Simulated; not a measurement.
Timings for Si2NHClF: HF and r²SCAN

Si2NHClF (SMILES F[SiH]=N[Si]Cl) has 6 atoms, and is taken here as neutral and with spin multiplicity 1. A run at the r²SCAN-D4/def2-SVP level (87 basis functions) took 1.4 s, on 1 thread of an Intel Xeon 6975P-C (Granite Rapids).

Neighbour distances: Si–Cl 2.12 Å, Si–F 1.60 Å, Si–N 1.61 to 1.72 Å, Si–H 1.44 Å. Single points, run with an electronic-structure code. Each one ran with 1 thread of an Intel Xeon 6975P-C (Granite Rapids).

Method     Basis                    Energy (hartree)  HOMO–LUMO gap (eV)  Wall time  Notes
r²SCAN-D4  def2-SVP (87 functions)  −1193.85534       2.93                1.4 s      no search from other starts
HF         STO-3G (38 functions)    −1178.14615       –                   0.16 s

No cost ratio is given, since the runs differ in settings.

The r²SCAN-D4/def2-SVP run was launched with:
    dft run input.yaml --threads 1 --pin off --max-ram 2610MiB --events-out events.jsonl --progress --plain --runs-dir runs

Times are wall-clock times, each measured once on a shared host, where other jobs can slow it. The program was a development build of December 2026, and later builds may differ in speed. Unless noted, its times include a search for a lower state from other starts. Results belong to these settings; their convergence is not shown here.
